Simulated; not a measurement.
# How long does CCSD(T) take for C5H7NSi2?

C5H7NSi2 (SMILES N#C[Si]1([SiH3])C=CC=C1) has 15 atoms, and is taken here as neutral and with spin multiplicity 1. A run at the CCSD(T)/def2-SVP level (155 basis functions) needed 51 s, on 2 threads of an Intel Xeon at 2.7 GHz. Every run below took under a minute.

Neighbour distances include: Si–Si 2.35 Å, Si–C 1.86 to 1.87 Å, C–N 1.16 Å, C–C 1.35 to 1.48 Å. Single points, run with an electronic-structure code. Hardware for each run: 2 threads of an Intel Xeon at 2.7 GHz.
- MP2 (def2-TZVPP, 368 functions; 16 frozen orbitals): 35 s; energy −827.01273 hartree, correlation energy −1.19887 hartree
- CCSD(T) (def2-SVP, 155 functions; 16 frozen orbitals): 51 s; energy −826.42277 hartree, correlation energy −1.09422 hartree

No ratio is drawn from the two times, since the runs differ in settings.

Another geometry was used too. Neighbour distances include: Si–Si 2.32 Å, Si–C 1.87 to 1.89 Å, C–N 1.15 Å, C–C 1.34 to 1.45 Å. Single point, computed with an electronic-structure code. Settings: def2-SVP (155 functions); no search from other starts. r²SCAN-D4 took 3.0 s on 2 threads of an Intel Xeon at 2.7 GHz. Result: energy −827.86465 hartree, HOMO–LUMO gap 3.48 eV.

The CCSD(T)/def2-SVP run was launched with `dft run input.yaml --threads 2 --pin off --max-ram 5220MiB --events-out events.jsonl --progress --plain --runs-dir runs`.

Each time is the wall time of a single run on a shared host, where other jobs can slow it. The program was a development build of December 2026, and later builds may differ in speed. Unless noted, its times include a search for a lower state from other starts. The results hold for the settings shown, and need not be converged.
